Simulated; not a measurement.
Timings for C3H14BNSi: PBE, CCSD(T) and more

C3H14BNSi has 20 atoms, and is taken here as neutral and with spin multiplicity 1. A run at the CCSD(T)/def2-TZVPP level took 18 s, on one NVIDIA H100 GPU and 2 threads of an AMD EPYC 7R13 (Zen 3). Every run below took under a minute.

Neighbour distances include: Si–N 1.81 Å, B–N 1.71 Å, B–C 1.62 Å, Si–H 1.48 to 1.49 Å. Single points, run with an electronic-structure code. Settings: def2-TZVPP.

Method     Energy (hartree)  Dipole (D)  Wall time  Hardware                                            Notes
LDA        −488.87848        3.89        2.3 s      8 threads, Intel Xeon 6975P-C (Granite Rapids)      also forces
PBE-D4     −491.53420        3.93        3.0 s      8 threads, Intel Xeon 6975P-C (Granite Rapids)      also forces
B97M-V     −491.90350        3.90        8.1 s      8 threads, Intel Xeon 6975P-C (Granite Rapids)      also forces
r²SCAN-D4  −491.81945        3.98        4.5 s      8 threads, Intel Xeon 6975P-C (Granite Rapids)      also forces
B3LYP-D4   −492.03686        4.06        5.4 s      8 threads, Intel Xeon 6975P-C (Granite Rapids)      also forces
PBE0-D4    −491.60461        4.03        6.1 s      8 threads, Intel Xeon 6975P-C (Granite Rapids)      also forces
ωB97M-V    −491.82222        4.08        11 s       8 threads, Intel Xeon 6975P-C (Granite Rapids)      also forces
B2PLYP     −491.65171        –           7.1 s      8 threads, Intel Xeon 6975P-C (Granite Rapids)
MP2        −490.96419        –           6.4 s      8 threads, Intel Xeon 6975P-C (Granite Rapids)
CCSD(T)    −491.08251        –           18 s       1 × NVIDIA H100 + 2 threads, AMD EPYC 7R13 (Zen 3)

With matching settings and hardware, r²SCAN-D4 took about 1.5 times as long as PBE-D4, and ωB97M-V about 3.6 times. No ratio to PBE-D4 is drawn for B2PLYP, MP2 or CCSD(T), since the runs differ in hardware or settings.

The MP2 run was launched with:
    dft run input.yaml --threads 8 --pin off --max-ram 18432MiB --backend cpu --events-out ev --progress --plain --runs-dir out

Each time is the wall time of a single run on a shared host, where other jobs can slow it. Other jobs may have used the GPU too. The program was a development build of December 2026, and later builds may differ in speed. Unless noted, its times include a search for a lower state from other starts. Results belong to these settings; their convergence is not shown here.
